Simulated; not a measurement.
# C2H3BS: results and run times by method

C2H3BS has 7 atoms, and is taken here as neutral and with spin multiplicity 1. A run at the CCSD(T)/def2-TZVPP level (177 basis functions) finished in 24 s, on 2 threads of an Arm Neoverse V2. Every run below took under a minute.

Neighbour distances: B–S 1.60 Å, C–C 1.20 Å, C–H 1.06 to 1.07 Å, B–H 1.17 Å. No bond of normal length joins C2H2 and BHS, which come within 3.26 Å. Single points, computed with an electronic-structure code. Settings: def2-TZVPP (177 functions). Each one ran with 2 threads of an Arm Neoverse V2.

| Method | Energy (hartree) | Correlation energy (hartree) | HOMO–LUMO gap (eV) | Wall time | Notes |
| --- | --- | --- | --- | --- | --- |
| PBE-D4 | −500.71276 | – | – | 1.2 s |  |
| r²SCAN-D4 | −500.93411 | – | – | 2.7 s |  |
| B3LYP-D4 | −501.06642 | – | – | 1.9 s |  |
| PBE0-D4 | −500.75300 | – | 7.18 | 1.8 s |  |
| ωB97M-V | −500.96414 | – | – | 5.5 s |  |
| CCSD(T) | −500.32028 | −0.63759 | – | 24 s | 8 frozen orbitals |

With matching settings and hardware, r²SCAN-D4 took about 2.2 times as long as PBE-D4, ωB97M-V about 4.4 times and CCSD(T) about 19 times.

The CCSD(T) run was launched with `dft run in.yaml --threads 2 --pin off --events-out ev --progress --plain --max-ram 4352MiB`.

Times are wall-clock times, each measured once on a shared host, where other jobs can slow it. The program was a development build of December 2026, and later builds may differ in speed. Unless noted, its times include a search for a lower state from other starts. Results belong to these settings; their convergence is not shown here.
